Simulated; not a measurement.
# C4H4BrF3: results and run times by method

C4H4BrF3 (SMILES CC=C(F)C(F)(F)Br) has 12 atoms, and is taken here as neutral and with spin multiplicity 1. A run at the r²SCAN-D4/def2-SVP level (150 basis functions) finished in 2.3 s, on 4 threads of an Arm Neoverse V1. Every run below took under ten seconds.

Neighbour distances: C–Br 1.99 Å, C–F 1.33 to 1.35 Å, C–C 1.33 to 1.50 Å, C–H 1.08 to 1.09 Å. Single points, run with an electronic-structure code. Each run used 4 threads of an Arm Neoverse V1.
- r²SCAN-D4 (def2-SVP, 150 functions; no search from other starts): 2.3 s; energy −3027.60503 hartree
- HF (STO-3G, 57 functions): 0.26 s; energy −2990.69678 hartree

No cost ratio is given, since the runs differ in settings.

The r²SCAN-D4/def2-SVP run was launched with `dft run input.yaml --threads 4 --pin off --max-ram 7830MiB --events-out events.jsonl --progress --plain --runs-dir runs`.

Times are wall-clock times, each measured once on a host shared with other jobs, which makes it rough. The program was a development build of December 2026, and later builds may differ in speed. Unless noted, its times include a search for a lower state from other starts. The results hold for the settings shown, and need not be converged.
